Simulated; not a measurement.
# Si3H4O3Cl2 at 11 levels of theory: results, times and hardware

Si3H4O3Cl2 has 12 atoms, and is taken here as neutral and with spin multiplicity 1. A run at the CCSD(T)/def2-SVP level (152 basis functions) needed 12 s, on one NVIDIA H100 GPU and 2 threads of an AMD EPYC 7R13 (Zen 3), building on an earlier run.

Neighbour distances: Si–Cl 2.05 Å, Si–O 1.66 to 1.69 Å, Si–H 1.50 Å. Single points, computed with an electronic-structure code. Settings: no search from other starts.

| Method | Basis | Energy (hartree) | Correlation energy (hartree) | HOMO–LUMO gap (eV) | Dipole (D) | Wall time | Hardware | Notes |
| --- | --- | --- | --- | --- | --- | --- | --- | --- |
| LDA | def2-TZVP (302 functions) | −2009.47371 | – | 6.05 | – | 14 s | 1 × NVIDIA H100 + 2 threads, AMD EPYC 7R13 (Zen 3) | started from an earlier run |
| PBE-D4 | def2-TZVP (302 functions) | −2016.46986 | – | 6.26 | – | 8.0 s | 1 × NVIDIA H100 + 2 threads, AMD EPYC 7R13 (Zen 3) | started from an earlier run |
| r²SCAN-D4 | def2-TZVP (302 functions) | −2017.29145 | – | 7.07 | – | 10 s | 1 × NVIDIA H100 + 2 threads, AMD EPYC 7R13 (Zen 3) | started from an earlier run |
| HF | 6-31G (100 functions) | −2012.69330 | – | 15.42 | – | 1.1 s | 2 threads, AMD EPYC 7R13 (Zen 3) |  |
| HSE06-D4 | def2-TZVP (302 functions) | −2016.58331 | – | 7.86 | – | 12 s | 1 × NVIDIA H100 + 2 threads, AMD EPYC 7R13 (Zen 3) | started from an earlier run |
| PBE0-D4 | def2-TZVP (302 functions) | −2016.62870 | – | 8.64 | – | 8.5 s | 1 × NVIDIA H100 + 2 threads, AMD EPYC 7R13 (Zen 3) | started from an earlier run |
| ωB97M-V | 6-31++G** (188 functions) | −2017.12042 | – | – | 2.22 | 27 s | 2 threads, AMD EPYC 7R13 (Zen 3) | also forces |
| PBE-QIDH | def2-TZVP (302 functions) | −2016.16913 | – | – | – | 15 s | 1 × NVIDIA H100 + 2 threads, AMD EPYC 7R13 (Zen 3) | 28 frozen orbitals; started from an earlier run; also forces |
| MP2 | def2-TZVP (302 functions) | −2014.70402 | −1.38982 | – | – | 11 s | 1 × NVIDIA H100 + 2 threads, AMD EPYC 7R13 (Zen 3) | 28 frozen orbitals; started from an earlier run |
| RPA@PBE | def2-TZVP (302 functions) | −2015.42819 | −2.22727 | – | – | 12 s | 1 × NVIDIA H100 + 2 threads, AMD EPYC 7R13 (Zen 3) | 28 frozen orbitals; started from an earlier run |
| CCSD(T) | def2-SVP (152 functions) | −2013.53503 | −1.15806 | – | – | 12 s | 1 × NVIDIA H100 + 2 threads, AMD EPYC 7R13 (Zen 3) | 28 frozen orbitals; started from an earlier run |

No ratio to PBE-D4/def2-TZVP is drawn for the higher levels, because of different hardware or settings or a start from an earlier run.

The CCSD(T)/def2-SVP run was launched with `dft run in.yaml --threads 2 --pin off --events-out ev --progress --plain --max-ram 32768MiB --backend cuda --devices 0, --max-vram 18GiB`.

Each time is the wall time of a single run on a shared host, where other jobs can slow it. Other jobs may have used the GPU too. The program was a development build of December 2026, and later builds may differ in speed. Results belong to these settings; their convergence is not shown here.
